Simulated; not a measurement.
# Co2S2 at 3 levels of theory: results, times and hardware

Co2S2 has 4 atoms, and is taken here with a charge of −1 and with spin multiplicity 2. A run at the PBE0-D4/def2-TZVPD level (188 basis functions) finished in 41 s, on 4 threads of an AMD EPYC 7R43 (Zen 3). Every run below took under a minute.

Neighbour distances: Co–Co 2.24 Å, Co–S 2.04 Å. Single points, run with an electronic-structure code. Settings: def2-TZVPD (188 functions); unrestricted; no search from other starts. Each one ran with 4 threads of an AMD EPYC 7R43 (Zen 3).
- PBE-D4 (started from an earlier run): 13 s; energy −3561.37441 hartree
- r²SCAN-D4 (started from an earlier run): 29 s; energy −3562.07056 hartree
- PBE0-D4: 41 s; energy −3561.37572 hartree

No ratio to PBE-D4 is drawn for r²SCAN-D4 or PBE0-D4, because of different settings or a start from an earlier run. The highest filled level lies above zero in at least one run, where the extra charge is then held only by the finite basis. ⟨S²⟩ of the unrestricted determinant reaches 2.57, against 0.75 for a pure spin state.

The PBE0-D4 run was launched with `dft run in.yaml --threads 4 --pin off --events-out ev --progress --plain --max-ram 4787MiB`.

Each time is the wall time of a single run on a host shared with other jobs, which makes it rough. The program was a development build of December 2026, and later builds may differ in speed. The results hold for the settings shown, and need not be converged.
